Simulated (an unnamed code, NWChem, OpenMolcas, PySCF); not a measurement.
# What PBE and CCSD(T) cost for GeH2OCl2

GeH2OCl2 (SMILES [OH][GeH]([Cl])[Cl]) has 6 atoms, and is taken here as neutral and with spin multiplicity 1. A run at the CCSD(T)/cc-pVDZ level (87 basis functions) took 9.3 s in the unnamed code, on 1 thread of an AMD EPYC 9R45 (Zen 5).

Neighbour distances: Ge–Cl 2.14 Å, Ge–O 1.75 Å, Ge–H 1.52 Å, O–H 0.96 Å. Single points, run with the unnamed code. Settings: cc-pVDZ (87 functions). Each one ran with 1 thread of an AMD EPYC 9R45 (Zen 5).

| Method | Energy (hartree) | Correlation energy (hartree) | HOMO–LUMO gap (eV) | Wall time | Notes |
| --- | --- | --- | --- | --- | --- |
| PBE | −3073.14163 | – | 5.85 | 3.6 s |  |
| SVWN5 | −3067.25743 | – | 5.73 | 2.5 s |  |
| r²SCAN | −3073.81239 | – | 6.53 | 6.6 s |  |
| HF | −3070.48869 | – | 15.89 | 2.1 s |  |
| B3LYP | −3073.98730 | – | 7.78 | 4.2 s |  |
| HSE06 | −3073.25820 | – | 7.64 | 4.5 s |  |
| PBE0 | −3073.27589 | – | 8.42 | 4.2 s |  |
| PBE-QIDH | −3072.66834 | – | – | 5.4 s | 20 frozen orbitals |
| MP2 | −3071.05515 | −0.56646 | – | 2.4 s | 20 frozen orbitals |
| RPA@PBE | −3071.33714 | −0.89599 | – | 5.4 s | 20 frozen orbitals |
| CCSD(T) | −3071.10337 | −0.61468 | – | 9.3 s | 20 frozen orbitals |

With matching settings and hardware, PBE-QIDH took about 1.5 times as long as PBE, MP2 about 0.66 times and RPA@PBE about 1.5 times. A ratio under one can come from fewer iterations or a quieter host. No ratio to PBE is drawn for r²SCAN or CCSD(T), since the runs differ in settings. MP2 gives 92 % of the correlation energy of CCSD(T).

The geometry is the same as above. Single points, run with OpenMolcas 26.06. Settings: cc-pVDZ (87 functions). Each run used 1 thread of an Arm Neoverse V2.

| Method | Energy (hartree) | Correlation energy (hartree) | HOMO–LUMO gap (eV) | Dipole (D) | Notes |
| --- | --- | --- | --- | --- | --- |
| PBE | −3073.14162 | – | 5.85 | 0.87 | also forces |
| r²SCAN | −3073.81222 | – | 6.53 | 0.88 | also forces |
| HF | −3070.48869 | – | 15.89 | 0.71 | also forces |
| PBE0 | −3073.27589 | – | 8.42 | 0.82 | also forces |
| B2PLYP | −3073.15015 | – | – | – | 20 frozen orbitals |
| MP2 | −3071.05515 | −0.56646 | – | – | 20 frozen orbitals |
| CCSD(T) | −3071.10337 | −0.61468 | – | – | 20 frozen orbitals |

MP2 gives 92 % of the correlation energy of CCSD(T).

The geometry is the same as above. Single points, computed with PySCF 2.14.0.

| Method | Basis | Energy (hartree) | Correlation energy (hartree) | HOMO–LUMO gap (eV) | Dipole (D) | Hardware | Notes |
| --- | --- | --- | --- | --- | --- | --- | --- |
| SVWN5 | def2-TZVP (165 functions) | −3067.36161 | – | 5.78 | 0.61 | 1 thread, Intel Xeon at 2.7 GHz | also forces |
| HF | def2-SVP (92 functions) | −3069.89591 | – | 16.19 | 0.52 | 1 thread, Intel Xeon at 2.7 GHz | also forces |
| PBE0 | def2-SVP (92 functions) | −3072.68747 | – | 8.58 | 0.64 | 1 thread, Intel Xeon at 2.7 GHz | also forces |
| MP2 | ANO-RCC-VDZP (87 functions) | −3095.90303 | −0.74908 | – | – | 1 thread, Arm Neoverse V1 | 20 frozen orbitals; sfX2C |
| CCSD(T) | 3-21G (61 functions) | −3055.95378 | −0.28693 | – | – | 1 thread, Intel Xeon at 2.7 GHz | 20 frozen orbitals |

The geometry is the same as above. Single points, computed with NWChem 7.3.0.

| Method | Basis | Energy (hartree) | Correlation energy (hartree) | HOMO–LUMO gap (eV) | Dipole (D) | Hardware | Notes |
| --- | --- | --- | --- | --- | --- | --- | --- |
| PBE | cc-pVDZ (87 functions) | −3073.14163 | – | 5.85 | 0.87 | 1 thread, Intel Xeon 6975P-C (Granite Rapids) | also forces |
| HF | 3-21G (61 functions) | −3055.66685 | – | 15.64 | 1.43 | 1 thread, Intel Xeon 6975P-C (Granite Rapids) | also forces |
| PBE0 | cc-pVDZ (87 functions) | −3073.27589 | – | 8.42 | 0.82 | 1 thread, Intel Xeon 6975P-C (Granite Rapids) | also forces |
| CCSD(T) | 3-21G (61 functions) | −3055.95379 | −0.28693 | – | – | 1 thread, Intel Xeon Platinum 8488C (Sapphire Rapids) | 20 frozen orbitals |

The CCSD(T)/cc-pVDZ (unnamed code) run was launched with `dft run in.yaml --threads 1 --pin off --max-ram 3480MiB --events-out events.jsonl --progress --plain --runs-dir runs`.

Times are wall-clock times, each measured once on a shared host, where other jobs can slow it. The unnamed code was a development build of December 2026, and later builds may differ in speed. Unless noted, its times include a search for a lower state from other starts. The results hold for the settings shown, and need not be converged.
